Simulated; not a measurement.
What HF and r²SCAN cost for AlSiNH4O

AlSiNH4O has 8 atoms, and is taken here as neutral and with spin multiplicity 1. A run at the r²SCAN-D4/def2-SVP level (84 basis functions) finished in 2.2 s, on 2 threads of an Intel Xeon at 2.5 GHz (Skylake/Cascade Lake).

Neighbour distances include: Al–Si 2.51 Å, Si–O 1.50 Å, Al–N 1.80 Å, Al–H 1.57 Å. Single points, run with an electronic-structure code. Hardware for each run: 2 threads of an Intel Xeon at 2.5 GHz (Skylake/Cascade Lake).

Method     Basis                    Energy (hartree)  HOMO–LUMO gap (eV)  Wall time  Notes
r²SCAN-D4  def2-SVP (84 functions)  −663.91781        3.19                2.2 s      no search from other starts
HF         STO-3G (32 functions)    −654.48930        –                   0.47 s

No cost ratio is given, since the runs differ in settings.

The r²SCAN-D4/def2-SVP run was launched with:
    dft run input.yaml --threads 2 --pin off --max-ram 4350MiB --events-out events.jsonl --progress --plain --runs-dir runs

Times are wall-clock times, each measured once on a host shared with other jobs, which makes it rough. The program was a development build of December 2026, and later builds may differ in speed. Unless noted, its times include a search for a lower state from other starts. The results hold for the settings shown, and need not be converged.
